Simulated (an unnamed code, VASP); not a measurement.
InS at 2 levels of theory: results, times and hardware

The system is a crystal of composition InS. A relaxation of cell and atoms at the r²SCAN level (2 atoms, 11×11×11 k mesh) needed 17 s in the unnamed code, on 2 threads of an Arm Neoverse V2, building on an earlier run.

Starting cell: 2 atoms, space group Fm-3m, edges of 3.866 Å, angles of 60°, 20.43 Å³ per atom. Relaxation of cell and atoms, run with the unnamed code. Further output: DOS, Bader charges, populations and fields on a grid. Settings: plane waves to 500 eV with PAW; an 11×11×11 k mesh; no spin polarisation; started from an earlier run. r²SCAN took 17 s on 2 threads of an Arm Neoverse V2. Result: relaxed volume 22.38 Å³/atom, no gap.

Starting cell: 2 atoms, space group Fm-3m, edges of 4.085 Å, angles of 60°, 24.10 Å³ per atom. Relaxation of cell and atoms, computed with VASP 6.6.1. Settings: plane waves to 600 eV with PAW (In_d, S); a 12×12×12 k mesh; no spin polarisation; PBE with 1 MPI rank on an Intel Xeon Platinum 8488C (Sapphire Rapids). Result: relaxed volume 23.08 Å³/atom, no gap.

A busy host probably lengthened the run of PBE.

The r²SCAN run was launched with:
    dft run input.yaml --threads 2 --pin off --max-ram 3584MiB --backend cpu --events-out ev --progress --plain --runs-dir out

Times are wall-clock times, each measured once on a host shared with other jobs, which makes it rough. The times of the unnamed code are those of a development build of December 2026. The results hold for the settings shown, and need not be converged.
